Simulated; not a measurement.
# The cost of calculations on CH3SiSn

CH3SiSn has 6 atoms, and is taken here with a charge of +1 and with spin multiplicity 1. A run at the r²SCAN-D4/def2-SVP level (73 basis functions) finished in 1.0 s, on 2 threads of an Arm Neoverse V2.

Neighbour distances: Sn–C 2.44 Å, Si–C 1.83 Å, Sn–H 1.89 Å, C–H 1.09 Å. Single points, run with an electronic-structure code. Each run used 2 threads of an Arm Neoverse V2.

| Method | Basis | Energy (hartree) | Wall time | Notes |
| --- | --- | --- | --- | --- |
| r²SCAN-D4 | def2-SVP (73 functions) | −543.26344 | 1.0 s | no search from other starts; core potential |
| HF | STO-3G (44 functions) | −6287.79273 | 0.26 s |  |

No ratio is drawn from the two times, since the runs differ in settings.

The r²SCAN-D4/def2-SVP run was launched with `dft run input.yaml --threads 2 --pin off --max-ram 4350MiB --events-out events.jsonl --progress --plain --runs-dir runs`.

Each time is the wall time of a single run on a host shared with other jobs, which makes it rough. The program was a development build of December 2026, and later builds may differ in speed. Unless noted, its times include a search for a lower state from other starts. Results belong to these settings; their convergence is not shown here.
